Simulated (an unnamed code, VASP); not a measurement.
# ScF3: PBEsol and r²SCAN

The system is a crystal of composition ScF3. A relaxation of cell and atoms at the r²SCAN+rVV10 level (8 atoms, 6×6×6 k mesh) needed 1.7 min in the unnamed code, on 4 threads of an Arm Neoverse V1.

Starting cell: 8 atoms, space group R-3, edges of 6.019 Å, angles of 55°, 17.02 Å³ per atom. Relaxation of cell and atoms, computed with the unnamed code. Further output: fields on a grid. Settings: plane waves to 500 eV with PAW; a 6×6×6 k mesh; no spin polarisation. r²SCAN+rVV10 took 1.7 min on 4 threads of an Arm Neoverse V1. Result: relaxed volume 14.83 Å³/atom, gap 7.24 eV.

The cell is the same as at the start above. Single point with forces and stress, computed with VASP 6.6.1. Settings: plane waves to 600 eV with PAW (F, Sc_sv); a 6×6×6 k mesh; no spin polarisation; PBEsol. Result: gap 6.80 eV, pressure 0.5 GPa, largest force 0.088 eV/Å.

The r²SCAN+rVV10 run was launched with `dft run input.yaml --threads 4 --pin off --max-ram 4608MiB --backend cpu --events-out ev --progress --plain --runs-dir out`.

Each time is the wall time of a single run on a shared host, where other jobs can slow it. The times of the unnamed code are those of a development build of December 2026. Gaps are read on the k mesh, which can miss the band edges. The results hold for the settings shown, and need not be converged.
